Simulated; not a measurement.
# CdNH2F at 4 levels of theory: results, times and hardware

CdNH2F has 5 atoms, and is taken here with a charge of +1 and with spin multiplicity 2. A run at the MP2/def2-TZVP level (114 basis functions) needed 6.3 s, on 1 thread of an Arm Neoverse V2. Every run below took under a minute.

Neighbour distances: Cd–F 1.94 Å, Cd–N 2.00 Å, N–H 1.01 Å. Single points, run with an electronic-structure code. Settings: def2-TZVP (114 functions); unrestricted; core potential. Each one ran with 1 thread of an Arm Neoverse V2.
- PBE: 14 s; energy −323.13218 hartree
- SVWN5: 7.8 s; energy −321.90200 hartree
- HF: 6.0 s; energy −321.68642 hartree
- MP2 (2 frozen orbitals): 6.3 s; energy −322.60558 hartree, correlation energy −0.91916 hartree

No ratio to PBE is drawn for MP2, because of searches for a lower state.

The MP2 run was launched with `dft run molecule.yaml --threads 1 --pin off --max-ram 2610MiB --events-out events.jsonl --progress --plain --runs-dir runs`.

Times are wall-clock times, each measured once on a host shared with other jobs, which makes it rough. The times of the program are those of a development build of December 2026. Unless noted, its times include a search for a lower state from other starts. The results hold for the settings shown, and need not be converged.
